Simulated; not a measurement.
Sn2Sb3Te: results and run times by method

The system is a crystal of composition Sn2Sb3Te. A run at the r²SCAN level (6 atoms, 12×12×4 k mesh) needed 90 s, on 1 thread of an Intel Xeon Platinum 8259CL (Cascade Lake). Every run below took under five minutes.

Cell: 6 atoms, space group P-3m1, edges of 4.430, 4.430 and 10.801 Å, angles of 90°, 90° and 120°, 30.60 Å³ per atom. Single points with forces and stress, run with an electronic-structure code. Settings: no spin polarisation.

Method  Basis        k mesh   Gap (eV)  Pressure (GPa)  Largest force (eV/Å)  Wall time  Hardware
PBE     PAW, 420 eV  6×6×2    none      0.1             0.023                 3.6 s      4 threads, Intel Xeon Platinum 8259CL (Cascade Lake)
r²SCAN  PAW, 500 eV  12×12×4  none      −1.2            0.061                 90 s       1 thread, Intel Xeon Platinum 8259CL (Cascade Lake)

No ratio is drawn from the two times, since the runs differ in hardware and settings.

The r²SCAN run was launched with:
    dft run input.yaml --threads 1 --pin off --max-ram 2560MiB --backend cpu --events-out ev --progress --plain --runs-dir out

Each time is the wall time of a single run on a host shared with other jobs, which makes it rough. The program was a development build of December 2026, and later builds may differ in speed. Results belong to these settings; their convergence is not shown here.
